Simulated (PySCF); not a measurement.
# How long does PBE0 take for C7H8O2?

C7H8O2 (SMILES C#CC(=O)OC1CC1C) has 17 atoms, and is taken here as neutral and with spin multiplicity 1. An NMR calculation at the PBE0/pcSseg-1 level (193 basis functions) finished in 27 s in PySCF, on 1 thread of an Arm Neoverse V1.

Neighbour distances: C–O 1.20 to 1.41 Å, C–C 1.20 to 1.51 Å, C–H 1.05 to 1.09 Å. NMR calculations with field gradients, run with PySCF 2.14.0 (with in-house routines). Settings: density fitting. Hardware for each run: 1 thread of an Arm Neoverse V1.

| Method | Basis | Mean C shielding (ppm) | Mean H shielding (ppm) | HOMO–LUMO gap (eV) | Wall time |
| --- | --- | --- | --- | --- | --- |
| CAM-B3LYP | 6-31G (97 functions) | 143.9 | 31.26 | 9.14 | 16 s |
| PBE0 | pcSseg-1 (193 functions) | 127.0 | 29.99 | 6.57 | 27 s |

No ratio is drawn from the two times, since the runs differ in settings.

Each time is the wall time of a single run on a shared host, where other jobs can slow it. Results belong to these settings; their convergence is not shown here.
